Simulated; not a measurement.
# Timings for LaGa3N4: PBE and r²SCAN

The system is a crystal of composition LaGa3N4. A run at the r²SCAN level (8 atoms, 8×8×8 k mesh) finished in 21 s, on 2 threads of an Arm Neoverse V2. Every run below took under a minute.

Cell: 8 atoms, space group I4/mmm, edges of 5.443 Å, angles of 127.1°, 127.1° and 78.1°, 12.43 Å³ per atom. Single points with forces, stress and bands on a path, computed with an electronic-structure code. Settings: an 8×8×8 k mesh; no spin polarisation. Each run used 2 threads of an Arm Neoverse V2.

| Method | Basis | Gap (eV) | Pressure (GPa) | Largest force (eV/Å) | Wall time |
| --- | --- | --- | --- | --- | --- |
| PBE | PAW, 420 eV | none | 4.2 | 0.298 | 10 s |
| r²SCAN | PAW, 500 eV | none | 0.1 | 0.016 | 21 s |

No cost ratio is given, since the runs differ in settings.

The r²SCAN run was launched with `dft run input.yaml --threads 2 --pin off --max-ram 3686MiB --backend cpu --events-out ev --progress --plain --runs-dir out`.

Times are wall-clock times, each measured once on a host shared with other jobs, which makes it rough. The times of the program are those of a development build of December 2026. Results belong to these settings; their convergence is not shown here.
